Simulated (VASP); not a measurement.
# What PBE and r²SCAN cost for AcGa

The system is a crystal of composition AcGa. A run at the r²SCAN level (2 atoms, 8×8×8 k mesh) took 2.5 min in VASP, with 1 MPI rank on an Intel Xeon. Every run below took under five minutes.

Cell: 2 atoms, space group Pm-3m, edges of 3.944 Å, angles of 90°, 30.68 Å³ per atom. Single points, computed with VASP 6.6.1. Settings: no spin polarisation.

| Method | Basis | k mesh | Gap (eV) | Pressure (GPa) | Wall time | Hardware |
| --- | --- | --- | --- | --- | --- | --- |
| PBE | PAW (Ac, Ga_d), 500 eV | 6×6×6 | none | 0.0 | 13 s | 1 MPI rank, AMD EPYC (Zen 5) |
| r²SCAN | PAW (Ac, Ga_d), 800 eV | 8×8×8 | none | −0.7 | 2.5 min | 1 MPI rank, Intel Xeon |

No ratio is drawn from the two times, since the runs differ in hardware and settings. The time of r²SCAN includes a first step with PBE, which took 30 s.

Each step of the r²SCAN run was launched with `mpirun -np 1 vasp_std > vasp.out`.

Times are wall-clock times, each measured once on a shared host, where other jobs can slow it. Results belong to these settings; their convergence is not shown here.
